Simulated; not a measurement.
# CHGeO2 at 3 levels of theory: results, times and hardware

CHGeO2 (SMILES O=[C]([O-])[GeH]) has 5 atoms, and is taken here with a charge of −1 and with spin multiplicity 3, which need not be its ground state. A run at the CCSD(T)/def2-SVPD level (112 basis functions) took 17 s, on 2 threads of an AMD EPYC 9B45 (Zen 5). Every run below took under a minute.

Neighbour distances: Ge–C 2.22 Å, C–O 1.22 to 1.23 Å, Ge–H 1.60 Å. Single points, computed with an electronic-structure code. Settings: unrestricted. Each one ran with 2 threads of an AMD EPYC 9B45 (Zen 5).
- MP2 (def2-TZVPPD, 188 functions; 12 frozen orbitals): 2.2 s; energy −2264.47139 hartree, correlation energy −0.85524 hartree
- CCSD(T) (def2-SVPD, 112 functions; 12 frozen orbitals): 17 s; energy −2263.90163 hartree, correlation energy −0.76621 hartree

No ratio is drawn from the two times, since the runs differ in settings.

Another geometry was used too. Neighbour distances: Ge–C 2.08 Å, C–O 1.22 to 1.23 Å, Ge–H 1.71 Å. Single point, computed with an electronic-structure code. Settings: def2-SVPD (112 functions); unrestricted; no search from other starts. r²SCAN-D4 took 1.1 s on 2 threads of an AMD EPYC 9B45 (Zen 5). Result: energy −2265.68233 hartree.

The CCSD(T)/def2-SVPD run was launched with `dft run input.yaml --threads 2 --pin off --max-ram 4350MiB --events-out events.jsonl --progress --plain --runs-dir runs`.

Each time is the wall time of a single run on a shared host, where other jobs can slow it. The program was a development build of December 2026, and later builds may differ in speed. Unless noted, its times include a search for a lower state from other starts. The results hold for the settings shown, and need not be converged.
